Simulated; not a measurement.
Cs2KScI6 at 4 levels of theory: results, times and hardware

The system is a crystal of composition Cs2KScI6. A run at the HSE06 level (10 atoms, 2×2×2 k mesh) finished in 91 s, on 8 threads of an Arm Neoverse V2. Every run below took under five minutes.

Cell: 10 atoms, space group Fm-3m, edges of 8.785 Å, angles of 60°, 47.94 Å³ per atom. Single points with forces, stress and bands on a path, computed with an electronic-structure code. Settings: no spin polarisation. Each one ran with 8 threads of an Arm Neoverse V2.

Method  Basis        k mesh  Gap (eV)  Pressure (GPa)  Largest force (eV/Å)  Wall time  Notes
PBE     PAW, 420 eV  4×4×4   2.36      0.4             0.021                 10 s       also fields on a grid
r²SCAN  PAW, 500 eV  4×4×4   2.72      0.0             0.000                 9.7 s      also fields on a grid
HSE06   PAW, 420 eV  2×2×2   3.53      0.2             0.095                 91 s
PBE0    PAW, 420 eV  2×2×2   4.27      0.1             0.095                 93 s

No ratio to PBE is drawn for r²SCAN, HSE06 or PBE0, since the runs differ in settings.

Starting cell: 10 atoms, space group Fm-3m, edges of 8.897 Å, angles of 60°, 49.79 Å³ per atom. Relaxation of cell and atoms, computed with an electronic-structure code. Settings: plane waves to 500 eV with PAW; a 4×4×4 k mesh; no spin polarisation. r²SCAN took 31 s on 8 threads of an Arm Neoverse V2. Result: relaxed volume 47.94 Å³/atom, gap 2.72 eV.

The HSE06 run was launched with:
    dft run input.yaml --threads 8 --pin off --max-ram 11059MiB --backend cpu --events-out ev --progress --plain --runs-dir out

Each time is the wall time of a single run on a host shared with other jobs, which makes it rough. The times of the program are those of a development build of December 2026. Gaps are read on the k mesh, which can miss the band edges. The results hold for the settings shown, and need not be converged.
